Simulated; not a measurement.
# CH6FKSi2: results and run times by method

CH6FKSi2 has 11 atoms, and is taken here as neutral and with spin multiplicity 1. A run at the r²SCAN-D4/def2-SVP level (118 basis functions) finished in 3.6 s, on 2 threads of an Arm Neoverse V1. Every run below took under ten seconds.

Neighbour distances include: K–Si 3.72 Å, K–C 2.87 Å, Si–F 1.66 Å, Si–C 1.84 to 1.86 Å. Single points, run with an electronic-structure code. Each run used 2 threads of an Arm Neoverse V1.

| Method | Basis | Energy (hartree) | Wall time | Notes |
| --- | --- | --- | --- | --- |
| r²SCAN-D4 | def2-SVP (118 functions) | −1320.00133 | 3.6 s | no search from other starts |
| HF | STO-3G (47 functions) | −1303.21267 | 0.26 s |  |

No cost ratio is given, since the runs differ in settings.

The r²SCAN-D4/def2-SVP run was launched with `dft run input.yaml --threads 2 --pin off --max-ram 4350MiB --events-out events.jsonl --progress --plain --runs-dir runs`.

Each time is the wall time of a single run on a host shared with other jobs, which makes it rough. The times of the program are those of a development build of December 2026. Unless noted, its times include a search for a lower state from other starts. The results hold for the settings shown, and need not be converged.
